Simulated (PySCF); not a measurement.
# Timings for CmSO: ωB97X and CAM-B3LYP

CmSO has 3 atoms, and is taken here with a charge of −1 and with spin multiplicity 8, which need not be its ground state. A run at the CAM-B3LYP level (119 basis functions) finished in 12 s in PySCF, on 4 threads of an Intel Xeon Platinum 8259CL (Cascade Lake), building on an earlier run.

Neighbour distances: Cm–S 2.49 Å, Cm–O 1.87 Å. Single points with forces, run with PySCF 2.14.0. Settings: Cm Stuttgart RSC 1997 with ECP60, O def2-SVP, S def2-SVP (119 functions); unrestricted; density fitting; started from an earlier run. Hardware for each run: 4 threads of an Intel Xeon Platinum 8259CL (Cascade Lake).
- CAM-B3LYP: 12 s; energy −1112.28421 hartree
- ωB97X: 12 s; energy −1112.28423 hartree

No cost ratio is given, because of a start from an earlier run. ⟨S²⟩ of the unrestricted determinant reaches 16.05, against 15.75 for a pure spin state.

The CAM-B3LYP run was launched with `OMP_NUM_THREADS=4 python run.py`.

Each time is the wall time of a single run on a shared host, where other jobs can slow it. The results hold for the settings shown, and need not be converged.
